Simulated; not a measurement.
# How long does PBE0 take for GaAlSiH4?

GaAlSiH4 (SMILES [AlH2-]1[SiH2][Ga+]1) has 7 atoms, and is taken here as neutral and with spin multiplicity 3, which need not be its ground state. A run at the PBE0/def2-TZVPD level (176 basis functions) finished in 34 s, on 1 thread of an Arm Neoverse N1.

Neighbour distances include: Ga–Si 2.50 Å, Ga–Al 2.70 Å, Al–Si 2.44 Å, Si–H 1.50 to 1.51 Å. Single point, computed with an electronic-structure code. Settings: def2-TZVPD (176 functions); unrestricted. PBE0 took 34 s on 1 thread of an Arm Neoverse N1. Result: energy −2458.61001 hartree.

Another geometry was used too. Neighbour distances include: Ga–Si 2.47 Å, Ga–Al 2.59 Å, Al–Si 2.47 Å, Si–H 1.50 to 1.51 Å. Single point, run with an electronic-structure code. Settings: def2-SVP (88 functions); unrestricted; no search from other starts. r²SCAN-D4 took 12 s on 1 thread of an Arm Neoverse N1. Result: energy −2458.60879 hartree.

The PBE0/def2-TZVPD run was launched with `dft run input.yaml --threads 1 --pin off --max-ram 2610MiB --events-out events.jsonl --progress --plain --runs-dir runs`.

Each time is the wall time of a single run on a shared host, where other jobs can slow it. The program was a development build of December 2026, and later builds may differ in speed. Unless noted, its times include a search for a lower state from other starts. Results belong to these settings; their convergence is not shown here.
